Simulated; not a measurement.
# Timings for ZrSe2: PBE, HSE06 and more

The system is a crystal of composition ZrSe2. A run at the HSE06 level (6 atoms, 4×4×4 k mesh) took 81 s, on one NVIDIA H100 GPU and 2 threads of an AMD EPYC 7R13 (Zen 3). Every run below took under five minutes.

Cell: 6 atoms, space group I4_1/amd, edges of 6.820 Å, angles of 133.9°, 133.9° and 67.2°, 26.99 Å³ per atom. Single points with forces and stress, run with an electronic-structure code. Settings: no spin polarisation.

| Method | Basis | k mesh | Gap (eV) | Pressure (GPa) | Largest force (eV/Å) | Wall time | Hardware | Notes |
| --- | --- | --- | --- | --- | --- | --- | --- | --- |
| PBE | PAW, 420 eV | 8×8×8 | none | 0.7 | 0.085 | 16 s | 2 threads, AMD EPYC 7R13 (Zen 3) | also bands on a path |
| r²SCAN | PAW, 500 eV | 6×6×6 | 0.23 | 0.0 | 0.002 | 15 s | 2 threads, Arm Neoverse V2 |  |
| HSE06 | PAW, 420 eV | 4×4×4 | 0.51 | −0.7 | 0.107 | 81 s | 1 × NVIDIA H100 + 2 threads, AMD EPYC 7R13 (Zen 3) | also bands on a path |
| PBE0 | PAW, 420 eV | 4×4×4 | 1.15 | −0.8 | 0.113 | 78 s | 1 × NVIDIA H100 + 2 threads, AMD EPYC 7R13 (Zen 3) | also bands on a path |

No ratio to PBE is drawn for r²SCAN, HSE06 or PBE0, since the runs differ in hardware and settings.

Starting cell: 6 atoms, space group I4_1/amd, edges of 6.827 Å, angles of 133.8°, 133.8° and 67.3°, 27.14 Å³ per atom. Relaxations of cell and atoms, computed with an electronic-structure code. Settings: a 6×6×6 k mesh; no spin polarisation. Each run used 2 threads of an AMD EPYC 7R13 (Zen 3).

| Method | Basis | Relaxed volume (Å³/atom) | Gap (eV) | Wall time |
| --- | --- | --- | --- | --- |
| PBEsol | PAW, 420 eV | 25.42 | none | 31 s |
| r²SCAN | PAW, 500 eV | 26.99 | 0.23 | 43 s |

No cost ratio is given, since the runs differ in settings.

The r²SCAN (relaxation) run was launched with `dft run input.yaml --threads 2 --pin off --max-ram 29491MiB --backend cpu --events-out ev --progress --plain --runs-dir out`.

Each time is the wall time of a single run on a host shared with other jobs, which makes it rough. Other jobs may have used the GPU too. The times of the program are those of a development build of December 2026. Gaps are read on the k mesh, which can miss the band edges. Results belong to these settings; their convergence is not shown here.
